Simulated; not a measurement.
# The cost of calculations on TiBr2Cl2

TiBr2Cl2 has 5 atoms, and is taken here as neutral and with spin multiplicity 3, which need not be its ground state. A run at the CCSD(T)/def2-SVP level (131 basis functions) needed 4.0 min, on 2 threads of an AMD EPYC 7R43 (Zen 3). Every run below took under five minutes.

Neighbour distances: Ti–Br 2.33 Å, Ti–Cl 2.17 Å. Single points, computed with an electronic-structure code. Settings: def2-TZVP (215 functions); unrestricted; no search from other starts. Hardware for each run: 2 threads of an AMD EPYC 7R13 (Zen 3).
- PBE-D4 (started from an earlier run): 34 s; energy −6917.01818 hartree
- r²SCAN-D4 (started from an earlier run): 1.8 min; energy −6918.26086 hartree
- PBE0-D4: 35 s; energy −6917.27229 hartree

No ratio to PBE-D4 is drawn for r²SCAN-D4 or PBE0-D4, because of different settings or a start from an earlier run.

Another geometry was used too. Neighbour distances: Ti–Br 2.34 Å, Ti–Cl 2.37 Å. Single points, run with an electronic-structure code. Settings: unrestricted. Hardware for each run: 2 threads of an AMD EPYC 7R43 (Zen 3).
- MP2 (def2-TZVPP, 244 functions; 33 frozen orbitals): 2.4 min; energy −6913.75890 hartree, correlation energy −1.27810 hartree
- CCSD(T) (def2-SVP, 131 functions; 33 frozen orbitals): 4.0 min; energy −6912.44195 hartree, correlation energy −1.02582 hartree

No cost ratio is given, since the runs differ in settings.

The CCSD(T)/def2-SVP run was launched with `dft run input.yaml --threads 2 --pin off --max-ram 6090MiB --events-out events.jsonl --progress --plain --runs-dir runs`.

Times are wall-clock times, each measured once on a host shared with other jobs, which makes it rough. The times of the program are those of a development build of December 2026. Unless noted, its times include a search for a lower state from other starts. The results hold for the settings shown, and need not be converged.
